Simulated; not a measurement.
The cost of calculations on ZrAl47HO72

The system is a supercell of composition ZrAl47HO72. A run at the HSE06 level (121 atoms, 1×1×1 k mesh) finished in 40 s, on one NVIDIA H100 GPU and 4 threads of an AMD EPYC 7R13 (Zen 3).

Cell: 121 atoms, edges of 9.548, 9.548 and 13.014 Å, angles of 90°, 90° and 120°, 8.49 Å³ per atom. Single points with forces, populations and analysis of states, computed with an electronic-structure code. Settings: no spin polarisation.

Method  Basis        k mesh         Gap (eV)  Largest force (eV/Å)  Wall time  Hardware                                            Notes
PBE     PAW, 420 eV  1×1×1 shifted  3.13      0.111                 8.0 s      1 × NVIDIA H100 + 4 threads, AMD EPYC 7R13 (Zen 3)  symmetry off
r²SCAN  PAW, 500 eV  1×1×1 shifted  3.57      0.162                 4.4 s      1 × NVIDIA GB200 + 8 threads, Arm Neoverse V2       symmetry off
HSE06   PAW, 420 eV  1×1×1          4.60      0.204                 40 s       1 × NVIDIA H100 + 4 threads, AMD EPYC 7R13 (Zen 3)

No ratio to PBE is drawn for r²SCAN or HSE06, since the runs differ in hardware or settings.

The HSE06 run was launched with:
    dft run in.yaml --threads 4 --pin off --max-ram 61750MiB --runs-dir r --events-out ev --progress --plain --backend cuda --devices 0, --max-vram 37GiB

Each time is the wall time of a single run on a host shared with other jobs, which makes it rough. Other jobs may have used the GPU too. The times of the program are those of a development build of December 2026. Gaps lie between the cell's highest filled and lowest empty level on the k mesh. The 1×1×1 mesh is coarse, and a denser one would cost more. The results hold for the settings shown, and need not be converged.
